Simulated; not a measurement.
# What HF and r²SCAN cost for CH4OSe

CH4OSe (SMILES C[O+]=[SeH]) has 7 atoms, and is taken here with a charge of +1 and with spin multiplicity 2. A run at the r²SCAN-D4/def2-SVP level (80 basis functions) needed 3.9 s, on 1 thread of an Arm Neoverse V1.

Neighbour distances: Se–O 1.75 Å, C–O 1.40 Å, Se–H 1.45 Å, C–H 1.09 to 1.10 Å. Single points, computed with an electronic-structure code. Settings: unrestricted. Hardware for each run: 1 thread of an Arm Neoverse V1.

| Method | Basis | Energy (hartree) | Wall time | Notes |
| --- | --- | --- | --- | --- |
| r²SCAN-D4 | def2-SVP (80 functions) | −2516.47793 | 3.9 s | no search from other starts |
| HF | STO-3G (32 functions) | −2486.86752 | 0.48 s |  |

No ratio is drawn from the two times, since the runs differ in settings.

The r²SCAN-D4/def2-SVP run was launched with `dft run input.yaml --threads 1 --pin off --max-ram 2610MiB --events-out events.jsonl --progress --plain --runs-dir runs`.

Each time is the wall time of a single run on a host shared with other jobs, which makes it rough. The times of the program are those of a development build of December 2026. Unless noted, its times include a search for a lower state from other starts. Results belong to these settings; their convergence is not shown here.
